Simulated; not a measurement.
# Timings for Pb4S3: PBE, CCSD(T) and more

Pb4S3 has 7 atoms, and is taken here as neutral and with spin multiplicity 1. A run at the CCSD(T)/def2-SVP level (158 basis functions) needed 86 s, on 4 threads of an Arm Neoverse V1, building on an earlier run.

Neighbour distances: Pb–Pb 3.13 to 3.45 Å, Pb–S 2.55 to 2.73 Å. Single points, computed with an electronic-structure code. Settings: no search from other starts; core potential; started from an earlier run. Each one ran with 4 threads of an Arm Neoverse V1.

| Method | Basis | Energy (hartree) | Correlation energy (hartree) | HOMO–LUMO gap (eV) | Dipole (D) | Wall time | Notes |
| --- | --- | --- | --- | --- | --- | --- | --- |
| PBE-D4 | def2-TZVP (311 functions) | −1966.08255 | – | 1.22 | 2.24 | 8.0 s | also forces |
| r²SCAN-D4 | def2-TZVP (311 functions) | −1966.71622 | – | 1.34 | – | 17 s |  |
| HF | def2-TZVP (311 functions) | −1960.20948 | – | 5.46 | – | 16 s |  |
| B3LYP-D4 | def2-TZVP (311 functions) | −1966.77197 | – | 2.04 | – | 17 s |  |
| HSE06-D4 | def2-TZVP (311 functions) | −1966.00362 | – | 1.61 | – | 17 s |  |
| PBE0-D4 | def2-TZVP (311 functions) | −1966.02599 | – | 2.29 | – | 17 s |  |
| MP2 | def2-TZVP (311 functions) | −1962.37249 | −2.16299 | – | – | 25 s | 31 frozen orbitals |
| CCSD(T) | def2-SVP (158 functions) | −1960.64479 | −0.86305 | – | – | 86 s | 31 frozen orbitals |

No ratio to PBE-D4/def2-TZVP is drawn for the higher levels, since the runs differ in settings.

The CCSD(T)/def2-SVP run was launched with `dft run in.yaml --threads 4 --pin off --events-out ev --progress --plain --max-ram 4787MiB`.

Each time is the wall time of a single run on a shared host, where other jobs can slow it. The times of the program are those of a development build of December 2026. Results belong to these settings; their convergence is not shown here.
